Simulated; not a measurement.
# Timings for LiAlSi3H8: HF and r²SCAN

LiAlSi3H8 has 13 atoms, and is taken here as neutral and with spin multiplicity 1. A run at the r²SCAN-D4/def2-SVP level (121 basis functions) needed 2.8 s, on 2 threads of an Intel Xeon at 2.7 GHz. Every run below took under ten seconds.

Neighbour distances include: Si–Si 2.27 to 2.43 Å, Al–Si 2.41 Å, Li–Si 2.55 to 2.68 Å, Si–H 1.47 to 1.52 Å. Single points, computed with an electronic-structure code. Hardware for each run: 2 threads of an Intel Xeon at 2.7 GHz.
- r²SCAN-D4 (def2-SVP, 121 functions; no search from other starts): 2.8 s; energy −1122.58405 hartree
- HF (STO-3G, 49 functions): 0.58 s; energy −1107.60481 hartree

No cost ratio is given, since the runs differ in settings.

The r²SCAN-D4/def2-SVP run was launched with `dft run input.yaml --threads 2 --pin off --max-ram 4350MiB --events-out events.jsonl --progress --plain --runs-dir runs`.

Each time is the wall time of a single run on a host shared with other jobs, which makes it rough. The program was a development build of December 2026, and later builds may differ in speed. Unless noted, its times include a search for a lower state from other starts. The results hold for the settings shown, and need not be converged.
